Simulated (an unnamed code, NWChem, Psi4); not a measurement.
# What PBE and MP2 cost for CH2ClN

CH2ClN (SMILES N=CCl) has 5 atoms, and is taken here as neutral and with spin multiplicity 1.

Neighbour distances: C–Cl 1.73 Å, C–N 1.25 Å, N–H 1.02 Å, C–H 1.09 Å. Single points, run with the unnamed code. Settings: STO-3G (21 functions). Each run used 1 thread of an Arm Neoverse V1.

| Method | Energy (hartree) | Correlation energy (hartree) | Wall time | Notes |
| --- | --- | --- | --- | --- |
| PBE | −547.68013 | – | 1.1 s |  |
| SVWN5 | −545.65403 | – | 0.74 s |  |
| r²SCAN | −547.94744 | – | 2.5 s |  |
| HF | −546.82665 | – | 0.12 s |  |
| B3LYP | −547.98360 | – | 1.2 s |  |
| HSE06 | −547.75235 | – | 1.4 s |  |
| PBE0 | −547.76481 | – | 1.1 s |  |
| B2PLYP | −547.68315 | – | 1.4 s | 7 frozen orbitals |
| MP2 | −546.95372 | −0.12706 | 0.14 s | 7 frozen orbitals |
| RPA@PBE | −547.04663 | −0.23255 | 1.6 s | 7 frozen orbitals |
| CCSD(T) | −546.98410 | −0.15745 | 0.18 s | 7 frozen orbitals |
| CCSDT | −546.98450 | −0.15785 | 0.36 s | 7 frozen orbitals |
| CCSDT(Q) | −546.98495 | −0.15830 | 0.42 s | 7 frozen orbitals |
| CCSDTQ | −546.98499 | −0.15834 | 8.4 s | 7 frozen orbitals |
| full CI | −546.98501 | – | 19 s | 7 frozen orbitals |

On like hardware and at like settings, PBE0 took about as long as PBE, RPA@PBE about 1.5 times as long and full CI about 17 times as long. No ratio to PBE is drawn for some of the others, because of different settings or a very short run. CCSDTQ lies 0.89 millihartree below CCSD(T).

The geometry is the same as above. Single points, computed with Psi4 1.11. Settings: aug-cc-pVDZ (91 functions).

| Method | Energy (hartree) | HOMO–LUMO gap (eV) | Dipole (D) | Notes |
| --- | --- | --- | --- | --- |
| PBE | −553.95850 | 5.15 | 2.42 | also forces |
| r²SCAN | −554.17362 | 5.71 | 2.50 | also forces |
| HF | −552.97723 | 12.59 | 2.78 | also forces |
| ωB97M-V | −554.19991 | 11.33 | 2.57 |  |

No ratio to PBE is drawn for r²SCAN or ωB97M-V, since the runs differ in hardware or settings.

The geometry is the same as above. Single points, run with NWChem 7.3.0.

| Method | Basis | Energy (hartree) | Correlation energy (hartree) | HOMO–LUMO gap (eV) | Dipole (D) | Notes |
| --- | --- | --- | --- | --- | --- | --- |
| SVWN5 | def2-TZVP (111 functions) | −552.00487 | – | – | 2.50 |  |
| r²SCAN | def2-SVP | −553.93578 | – | – | – |  |
| B3LYP | pcseg-1 (56 functions) | −554.22001 | – | 7.40 | 2.67 | also forces |
| MP2 | pcseg-1 (56 functions) | −553.32588 | −0.43023 | – | – | 7 frozen orbitals |

No ratio to SVWN5/def2-TZVP is drawn for r²SCAN/def2-SVP, B3LYP/pcseg-1 or MP2/pcseg-1, since the runs differ in hardware and settings.

The MP2/pcseg-1 run was launched with `nwchem sp.nw > sp.out`.

Each time is the wall time of a single run on a host shared with other jobs, which makes it rough. The times of the unnamed code are those of a development build of December 2026. Unless noted, its times include a search for a lower state from other starts. The results hold for the settings shown, and need not be converged.
